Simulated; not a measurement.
# What HF and r²SCAN cost for C2H7GaSi

C2H7GaSi has 11 atoms, and is taken here as neutral and with spin multiplicity 1. A run at the r²SCAN-D4/def2-SVP level (113 basis functions) took 2.2 s, on 2 threads of an Arm Neoverse V1. Every run below took under ten seconds.

Neighbour distances: Ga–Si 2.67 Å, Si–C 1.93 to 1.94 Å, C–H 1.09 Å. No bond of normal length joins C2H6GaSi and H, which come within 2.05 Å. Single points, run with an electronic-structure code. Hardware for each run: 2 threads of an Arm Neoverse V1.
- r²SCAN-D4 (def2-SVP, 113 functions; no search from other starts): 2.2 s; energy −2294.22377 hartree
- HF (STO-3G, 44 functions): 1.4 s; energy −2265.20733 hartree

No ratio is drawn from the two times, since the runs differ in settings.

The r²SCAN-D4/def2-SVP run was launched with `dft run input.yaml --threads 2 --pin off --max-ram 4350MiB --events-out events.jsonl --progress --plain --runs-dir runs`.

Times are wall-clock times, each measured once on a shared host, where other jobs can slow it. The times of the program are those of a development build of December 2026. Unless noted, its times include a search for a lower state from other starts. Results belong to these settings; their convergence is not shown here.
